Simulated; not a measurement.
# Ti8N8O at 3 levels of theory: results, times and hardware

The system is a supercell of composition Ti8N8O. A run at the r²SCAN level (17 atoms, 4×4×4 k mesh) needed 17 s, on 8 threads of an Arm Neoverse V1. Every run below took under a minute.

Cell: 17 atoms, edges of 6.006 Å, angles of 60°, 9.01 Å³ per atom. Single points with forces, computed with an electronic-structure code. Settings: no spin polarisation. Each run used 8 threads of an Arm Neoverse V1.

| Method | Basis | k mesh | Gap (eV) | Largest force (eV/Å) | Wall time |
| --- | --- | --- | --- | --- | --- |
| PBE | PAW (an earlier set), 420 eV | 7×7×7 | none | 0.127 | 50 s |
| PBEsol | PAW (an earlier set), 420 eV | 4×4×4 | none | 0.057 | 9.8 s |
| r²SCAN | PAW (an earlier set), 500 eV | 4×4×4 | none | 0.286 | 17 s |

No ratio to PBE is drawn for r²SCAN, since the runs differ in settings.

The r²SCAN run was launched with `dft run input.yaml --threads 8 --pin off --max-ram 19783MiB --backend cpu --events-out ev --progress --plain --runs-dir out`.

Times are wall-clock times, each measured once on a host shared with other jobs, which makes it rough. The program was a development build of December 2026, and later builds may differ in speed. The results hold for the settings shown, and need not be converged.
